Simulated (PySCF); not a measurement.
# How long does PBE0 take for C7H14OSi?

C7H14OSi (SMILES C[Si](C)(C)C1=CCCO1) has 23 atoms, and is taken here as neutral and with spin multiplicity 1. A run at the PBE0/def2-SVP level (200 basis functions) needed 18 s in PySCF, on 1 thread of an AMD EPYC 7B13 (Zen 3).

Neighbour distances: Si–C 1.89 to 1.91 Å, C–O 1.37 to 1.43 Å, C–C 1.33 to 1.54 Å, C–H 1.07 to 1.10 Å. Single point, run with PySCF 2.14.0 (with in-house routines). Settings: def2-SVP (200 functions); density fitting; continuum solvent, benzene. PBE0 took 18 s on 1 thread of an AMD EPYC 7B13 (Zen 3). Result: energy −639.01644 hartree, HOMO–LUMO gap 6.44 eV, dipole 0.97 D.

The geometry is the same as above. NMR calculation with field gradients, computed with PySCF 2.14.0 (with in-house routines). Settings: pcSseg-1 (230 functions); density fitting; continuum solvent, benzene. KT3 took 41 s on 1 thread of an AMD EPYC 7B13 (Zen 3). Result: mean C shielding 132.6 ppm, mean H shielding 30.25 ppm, HOMO–LUMO gap 4.36 eV.

Times are wall-clock times, each measured once on a host shared with other jobs, which makes it rough. The results hold for the settings shown, and need not be converged.
